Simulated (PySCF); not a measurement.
# The cost of calculations on C5H7ClO2

C5H7ClO2 (SMILES ClC=CC1COCO1) has 15 atoms, and is taken here as neutral and with spin multiplicity 1. An NMR calculation at the PBE0/pcSseg-1 level (178 basis functions) finished in 17 s in PySCF, on 1 thread of an Arm Neoverse V2.

Neighbour distances: C–Cl 1.72 Å, C–O 1.39 to 1.42 Å, C–C 1.32 to 1.56 Å, C–H 1.08 to 1.11 Å. NMR calculations, computed with PySCF 2.14.0 (with in-house routines). Settings: density fitting. Hardware for each run: 1 thread of an Arm Neoverse V2.
- PBE (6-311G**, 194 functions): 30 s; mean C shielding 82.1 ppm, mean H shielding 26.85 ppm, HOMO–LUMO gap 4.95 eV
- PBE0 (pcSseg-1, 178 functions): 17 s; mean C shielding 82.5 ppm, mean H shielding 26.66 ppm, HOMO–LUMO gap 7.18 eV

No cost ratio is given, since the runs differ in settings.

Each time is the wall time of a single run on a shared host, where other jobs can slow it. Results belong to these settings; their convergence is not shown here.
